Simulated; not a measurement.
# C4H5FS: results and run times by method

C4H5FS (SMILES C=C(C=S)CF) has 11 atoms, and is taken here as neutral and with spin multiplicity 1. A run at the CCSD(T)/def2-TZVPP level (267 basis functions) finished in 4.0 min, on 4 threads of an Arm Neoverse V1. Every run below took under five minutes.

Neighbour distances: C–S 1.62 Å, C–F 1.38 Å, C–C 1.34 to 1.50 Å, C–H 1.08 to 1.09 Å. Single points, computed with an electronic-structure code. Each one ran with 4 threads of an Arm Neoverse V1.

| Method | Basis | Energy (hartree) | Correlation energy (hartree) | HOMO–LUMO gap (eV) | Dipole (D) | Wall time | Notes |
| --- | --- | --- | --- | --- | --- | --- | --- |
| PBE-D4 | def2-TZVPP (267 functions) | −653.07694 | – | 1.77 | 1.70 | 2.9 s | also forces |
| r²SCAN-D4 | def2-TZVPP (267 functions) | −653.37779 | – | 2.06 | 1.84 | 5.5 s | also forces |
| PBE0-D4 | def2-TZVPP (267 functions) | −653.12010 | – | 3.86 | – | 3.4 s |  |
| ωB97M-V | def2-TZVPP (267 functions) | −653.42130 | – | 8.15 | 1.71 | 12 s | also forces |
| ωB97X-V | def2-TZVPP (267 functions) | −653.39460 | – | 8.35 | – | 8.5 s |  |
| B2PLYP | def2-TZVPP (267 functions) | −653.21822 | – | – | – | 8.0 s | 10 frozen orbitals |
| MP2 | def2-QZVPP (505 functions) | −652.58353 | −1.14200 | – | – | 35 s | 10 frozen orbitals |
| CCSD(T) | def2-TZVPP (267 functions) | −652.57208 | −1.15274 | – | – | 4.0 min | 10 frozen orbitals |

On like hardware and at like settings, r²SCAN-D4/def2-TZVPP took about 1.9 times as long as PBE-D4/def2-TZVPP, and ωB97M-V/def2-TZVPP about 4.1 times. No ratio to PBE-D4/def2-TZVPP is drawn for the other higher levels, since the runs differ in settings.

The CCSD(T)/def2-TZVPP run was launched with `dft run in.yaml --threads 4 --pin off --events-out ev --progress --plain --max-ram 10444MiB`.

Times are wall-clock times, each measured once on a host shared with other jobs, which makes it rough. The times of the program are those of a development build of December 2026. Unless noted, its times include a search for a lower state from other starts. The results hold for the settings shown, and need not be converged.
